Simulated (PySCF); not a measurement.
# Timings for C3H9GeO: HSE06, PBE0 and more

C3H9GeO has 14 atoms, and is taken here with a charge of −1 and with spin multiplicity 1. An NMR calculation at the PBE0/pcSseg-1 level (154 basis functions) finished in 17 s in PySCF, on 1 thread of an Arm Neoverse V1.

Neighbour distances: Ge–O 1.85 Å, C–O 1.39 Å, C–C 1.53 Å, C–H 1.09 to 1.10 Å. No bond of normal length joins C3H7GeO, H and H, which come within 1.99 Å. NMR calculations, run with PySCF 2.14.0 (with in-house routines). Settings: density fitting. Hardware for each run: 1 thread of an Arm Neoverse V1.

| Method | Basis | Mean C shielding (ppm) | Mean H shielding (ppm) | HOMO–LUMO gap (eV) | Wall time | Notes |
| --- | --- | --- | --- | --- | --- | --- |
| B97-2 | pcSseg-0 (79 functions) | 148.1 | 30.25 | 5.92 | 6.8 s | also field gradients |
| HSE06 | 6-31G (81 functions) | 158.9 | 30.06 | 5.37 | 14 s | continuum solvent, tetrahydrofuran |
| PBE0 | pcSseg-1 (154 functions) | 142.3 | 28.97 | 5.77 | 17 s | also field gradients |

No ratio to B97-2/pcSseg-0 is drawn for HSE06/6-31G or PBE0/pcSseg-1, since the runs differ in settings.

Each time is the wall time of a single run on a shared host, where other jobs can slow it. Results belong to these settings; their convergence is not shown here.
